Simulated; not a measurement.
# Timings for C4H10B2S: r²SCAN, CCSD(T) and more

C4H10B2S (SMILES BSBC1CCC1) has 17 atoms, and is taken here as neutral and with spin multiplicity 1. A run at the CCSD(T)/def2-SVP level (152 basis functions) took 38 s, on 4 threads of an Arm Neoverse V1.

Neighbour distances include: B–S 1.80 to 1.83 Å, C–C 1.55 to 1.59 Å, B–C 1.55 Å, C–H 1.10 Å. Single points, run with an electronic-structure code. Each run used 4 threads of an Arm Neoverse V1.
- MP2 (def2-TZVPP, 368 functions; 11 frozen orbitals): 11 s; energy −605.33190 hartree, correlation energy −1.05576 hartree
- CCSD(T) (def2-SVP, 152 functions; 11 frozen orbitals): 38 s; energy −604.89051 hartree, correlation energy −0.97050 hartree

No ratio is drawn from the two times, since the runs differ in settings.

Another geometry was used too. Neighbour distances include: B–S 1.77 to 1.80 Å, C–C 1.53 to 1.56 Å, B–C 1.57 Å, C–H 1.09 Å. Single point, computed with an electronic-structure code. Settings: def2-SVP (152 functions); no search from other starts. r²SCAN-D4 took 2.5 s on 4 threads of an Arm Neoverse V1. Result: energy −605.88914 hartree.

The CCSD(T)/def2-SVP run was launched with `dft run input.yaml --threads 4 --pin off --max-ram 7830MiB --events-out events.jsonl --progress --plain --runs-dir runs`.

Each time is the wall time of a single run on a shared host, where other jobs can slow it. The times of the program are those of a development build of December 2026. Unless noted, its times include a search for a lower state from other starts. Results belong to these settings; their convergence is not shown here.
